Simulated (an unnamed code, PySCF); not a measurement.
# C7H5O: results and run times by method

C7H5O (SMILES C#Cc1cccc[o+]1) has 13 atoms, and is taken here with a charge of +1 and with spin multiplicity 1. A run at the CCSD(T)/def2-SVP level (137 basis functions) took 27 s in the unnamed code, on 4 threads of an Arm Neoverse V1.

Neighbour distances: C–O 1.34 to 1.36 Å, C–C 1.23 to 1.41 Å, C–H 1.09 to 1.10 Å. Single points, run with the unnamed code. Hardware for each run: 4 threads of an Arm Neoverse V1.

| Method | Basis | Energy (hartree) | Correlation energy (hartree) | Wall time | Notes |
| --- | --- | --- | --- | --- | --- |
| MP2 | def2-TZVPP (318 functions) | −343.92677 | −1.28675 | 9.0 s | 8 frozen orbitals |
| CCSD(T) | def2-SVP (137 functions) | −343.40213 | −1.14844 | 27 s | 8 frozen orbitals |

No ratio is drawn from the two times, since the runs differ in settings.

Another geometry was used too. Neighbour distances: C–O 1.31 to 1.32 Å, C–C 1.20 to 1.41 Å, C–H 1.05 to 1.08 Å. NMR calculation with field gradients, run with PySCF 2.14.0 (with in-house routines). Settings: pcSseg-1 (161 functions); density fitting; LC-ωPBE. Result: mean C shielding 46.4 ppm, mean H shielding 23.43 ppm, HOMO–LUMO gap 9.17 eV.

Neighbour distances: C–O 1.31 to 1.32 Å, C–C 1.20 to 1.41 Å, C–H 1.05 to 1.08 Å. Single point, run with the unnamed code. Settings: def2-SVP (137 functions); no search from other starts. r²SCAN-D4 took 1.9 s on 4 threads of an Arm Neoverse V1. Result: energy −344.16600 hartree.

The CCSD(T)/def2-SVP run was launched with `dft run input.yaml --threads 4 --pin off --max-ram 7830MiB --events-out events.jsonl --progress --plain --runs-dir runs`.

Times are wall-clock times, each measured once on a shared host, where other jobs can slow it. The unnamed code was a development build of December 2026, and later builds may differ in speed. Unless noted, its times include a search for a lower state from other starts. Results belong to these settings; their convergence is not shown here.
